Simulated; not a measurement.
# Timings for C2H2ClFOSi: LDA, CCSD(T) and more

C2H2ClFOSi has 8 atoms, and is taken here as neutral and with spin multiplicity 1. A run at the CCSD(T)/def2-TZVPP level (236 basis functions) finished in 1.7 min, on 4 threads of an AMD EPYC 7B13 (Zen 3). Every run below took under five minutes.

Neighbour distances include: Si–Cl 2.03 Å, Si–O 1.69 Å, Si–C 1.84 to 2.18 Å, C–F 1.32 Å. Single points, computed with an electronic-structure code. Hardware for each run: 4 threads of an AMD EPYC 7B13 (Zen 3).

| Method | Basis | Energy (hartree) | Correlation energy (hartree) | HOMO–LUMO gap (eV) | Dipole (D) | Wall time | Notes |
| --- | --- | --- | --- | --- | --- | --- | --- |
| LDA | def2-TZVPP (236 functions) | −997.82701 | – | 4.17 | – | 1.4 s |  |
| revPBE-D4 | def2-TZVPP (236 functions) | −1002.12653 | – | 4.25 | – | 1.9 s |  |
| B97M-V | def2-TZVPP (236 functions) | −1002.08104 | – | 4.80 | – | 6.0 s |  |
| r²SCAN-D4 | def2-TZVPP (236 functions) | −1002.15441 | – | 4.69 | 0.78 | 3.8 s | also forces |
| HSE06-D4 | def2-TZVPP (236 functions) | −1001.77171 | – | 5.72 | – | 3.0 s |  |
| PBE0-D4 | def2-TZVPP (236 functions) | −1001.79734 | – | 6.50 | – | 3.1 s |  |
| ωB97X-V | def2-TZVPP (236 functions) | −1002.13300 | – | 11.06 | – | 5.5 s |  |
| PBE-QIDH | def2-TZVPP (236 functions) | −1001.58497 | – | – | – | 4.9 s | 14 frozen orbitals |
| MP2 | def2-QZVPP (428 functions) | −1000.99399 | −1.17407 | – | – | 15 s | 14 frozen orbitals |
| RPA@PBE | def2-TZVPP (236 functions) | −1001.41030 | −1.70168 | – | – | 4.1 s | 14 frozen orbitals |
| CCSD(T) | def2-TZVPP (236 functions) | −1000.94755 | −1.16072 | – | – | 1.7 min | 14 frozen orbitals |

At the same numerical settings on the same kind of machine, PBE-QIDH/def2-TZVPP took about 3.5 times as long as LDA/def2-TZVPP, RPA@PBE/def2-TZVPP about 2.9 times and CCSD(T)/def2-TZVPP about 72 times. No ratio to LDA/def2-TZVPP is drawn for r²SCAN-D4/def2-TZVPP or MP2/def2-QZVPP, since the runs differ in settings.

The CCSD(T)/def2-TZVPP run was launched with `dft run in.yaml --threads 4 --pin off --events-out ev --progress --plain --max-ram 10444MiB`.

Each time is the wall time of a single run on a host shared with other jobs, which makes it rough. The times of the program are those of a development build of December 2026. Unless noted, its times include a search for a lower state from other starts. The results hold for the settings shown, and need not be converged.
